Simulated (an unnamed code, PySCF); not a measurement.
What CCSD(T) cost for C5H10O

C5H10O (SMILES C=COC(C)C) has 16 atoms, and is taken here as neutral and with spin multiplicity 1. A run at the CCSD(T)/def2-TZVPP level (326 basis functions) took 9.5 s in the unnamed code, on one NVIDIA H100 GPU and 2 threads of an AMD EPYC 7R13 (Zen 3).

Neighbour distances: C–O 1.34 to 1.43 Å, C–C 1.33 to 1.52 Å, C–H 1.08 to 1.10 Å. Single points, computed with the unnamed code. Each run used one NVIDIA H100 GPU and 2 threads of an AMD EPYC 7R13 (Zen 3).

Method     Basis                       Energy (hartree)  Correlation energy (hartree)  HOMO–LUMO gap (eV)  Dipole (D)  Wall time  Notes
LDA        def2-TZVPP (326 functions)  −269.45860        –                             5.21                –           2.3 s
BLYP-D4    def2-TZVPP (326 functions)  −271.75678        –                             5.22                –           3.2 s
B97M-V     def2-TZVPP (326 functions)  −271.83851        –                             5.80                –           2.9 s
r²SCAN-D4  def2-TZVPP (326 functions)  −271.69619        –                             5.74                1.08        3.3 s      also forces
HSE06-D4   def2-TZVPP (326 functions)  −271.52175        –                             6.68                –           3.2 s
LC-ωPBE    def2-TZVPP (326 functions)  −271.68357        –                             12.43               –           2.7 s
PBE0-D4    def2-TZVPP (326 functions)  −271.53821        –                             7.46                –           2.1 s
B2PLYP     def2-TZVPP (326 functions)  −271.61678        –                             –                   –           3.4 s      6 frozen orbitals
MP2        def2-QZVPP (642 functions)  −271.27621        −1.16149                      –                   –           5.0 s      6 frozen orbitals
RPA@PBE    def2-TZVPP (326 functions)  −271.82977        −1.79039                      –                   –           4.9 s      6 frozen orbitals
CCSD(T)    def2-TZVPP (326 functions)  −271.28962        −1.18755                      –                   –           9.5 s      6 frozen orbitals

No ratio to LDA/def2-TZVPP is drawn for the higher levels, because of different settings or a GPU on a shared host.

Another geometry was used too. Neighbour distances: C–O 1.34 to 1.42 Å, C–C 1.34 to 1.52 Å, C–H 1.09 to 1.11 Å. NMR calculations, computed with PySCF 2.14.0 (with in-house routines). Settings: pcSseg-1 (152 functions); density fitting. Each one ran with 1 thread of an Arm Neoverse N1.

Method     Mean C shielding (ppm)  Mean H shielding (ppm)  HOMO–LUMO gap (eV)
PBE        109.6                   28.63                   5.28
BHandHLYP  112.2                   28.90                   9.65

The CCSD(T)/def2-TZVPP run was launched with:
    dft run in.yaml --threads 2 --pin off --events-out ev --progress --plain --max-ram 22528MiB --backend cuda --devices 0, --max-vram 18GiB

Each time is the wall time of a single run on a shared host, where other jobs can slow it. Other jobs may have used the GPU too. The times of the unnamed code are those of a development build of December 2026. Unless noted, its times include a search for a lower state from other starts. Results belong to these settings; their convergence is not shown here.
